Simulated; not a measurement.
# How long does CCSD(T) take for C5H8Si?

C5H8Si (SMILES C1=CC[SiH2]C=C1) has 14 atoms, and is taken here as neutral and with spin multiplicity 1. A run at the CCSD(T)/def2-SVP level (128 basis functions) finished in 29 s, on 2 threads of an Intel Xeon at 2.7 GHz.

Neighbour distances: Si–C 1.87 to 1.90 Å, C–C 1.35 to 1.51 Å, Si–H 1.49 to 1.50 Å, C–H 1.09 to 1.11 Å. Single points, computed with an electronic-structure code. Each run used 2 threads of an Intel Xeon at 2.7 GHz.
- MP2 (def2-TZVPP, 309 functions; 10 frozen orbitals): 20 s; energy −483.90691 hartree, correlation energy −0.92561 hartree
- CCSD(T) (def2-SVP, 128 functions; 10 frozen orbitals): 29 s; energy −483.52255 hartree, correlation energy −0.85430 hartree

No cost ratio is given, since the runs differ in settings.

Another geometry was used too. Neighbour distances: Si–C 1.87 to 1.91 Å, C–C 1.33 to 1.49 Å, Si–H 1.47 Å, C–H 1.08 to 1.09 Å. Single point, computed with an electronic-structure code. Settings: def2-SVP (128 functions); no search from other starts. r²SCAN-D4 took 3.6 s on 2 threads of an Intel Xeon at 2.7 GHz. Result: energy −484.42434 hartree.

The CCSD(T)/def2-SVP run was launched with `dft run input.yaml --threads 2 --pin off --max-ram 4350MiB --events-out events.jsonl --progress --plain --runs-dir runs`.

Times are wall-clock times, each measured once on a host shared with other jobs, which makes it rough. The times of the program are those of a development build of December 2026. Unless noted, its times include a search for a lower state from other starts. Results belong to these settings; their convergence is not shown here.
